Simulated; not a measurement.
# HgI2 at 6 levels of theory: results, times and hardware

The system is a crystal of composition HgI2. A run at the G₀W₀@PBE level (3 atoms, 4×4×4 k mesh) took 20 min, on 2 threads of an Arm Neoverse V1.

Cell: 3 atoms, space group R3m, edges of 7.532 Å, angles of 32°, 35.60 Å³ per atom. Single points, computed with an electronic-structure code. Settings: no spin polarisation.

| Method | Basis | k mesh | Gap (eV) | Pressure (GPa) | Largest force (eV/Å) | Wall time | Hardware | Notes |
| --- | --- | --- | --- | --- | --- | --- | --- | --- |
| PBE | PAW, 420 eV | 8×8×8 | 0.86 | 1.7 | 0.085 | 12 s | 2 threads, Arm Neoverse V1 | also forces, stress and bands on a path |
| r²SCAN | PAW, 500 eV | 8×8×8 | 1.08 | 1.0 | 0.001 | 33 s | 2 threads, Arm Neoverse V1 | also forces, stress and bands on a path |
| HSE06 | PAW, 420 eV | 4×4×4 | 1.59 | 0.7 | 0.163 | 73 s | 4 threads, AMD EPYC 7B13 (Zen 3) | also forces, stress and bands on a path |
| G₀W₀@PBE | PAW, 420 eV | 4×4×4 | 1.47 | – | – | 20 min | 2 threads, Arm Neoverse V1 | 401 empty bands; screening to 140 eV; contour deformation |

No ratio to PBE is drawn for r²SCAN, HSE06 or G₀W₀@PBE, since the runs differ in hardware or settings. The 1.47 eV of G₀W₀@PBE is a quasiparticle gap; its starting point has 0.86 eV.

Starting cell: 3 atoms, space group R3m, edges of 7.406 Å, angles of 32.7°, 35.16 Å³ per atom. Relaxations of cell and atoms, computed with an electronic-structure code. Settings: a 6×6×6 k mesh; no spin polarisation. Each run used 2 threads of an Arm Neoverse N1.

| Method | Basis | Relaxed volume (Å³/atom) | Gap (eV) | Wall time | Notes |
| --- | --- | --- | --- | --- | --- |
| PBE-D4 | PAW, 420 eV | 35.07 | 0.69 | 33 s | also fields on a grid |
| r²SCAN+rVV10 | PAW, 500 eV | 35.60 | 1.05 | 2.9 min |  |

No cost ratio is given, since the runs differ in settings.

The G₀W₀@PBE run was launched with `dft run input.yaml --threads 2 --pin off --max-ram 3686MiB --backend cpu --events-out ev --progress --plain --runs-dir out`.

Each time is the wall time of a single run on a host shared with other jobs, which makes it rough. The program was a development build of December 2026, and later builds may differ in speed. Gaps are read on the k mesh, which can miss the band edges. Results belong to these settings; their convergence is not shown here.
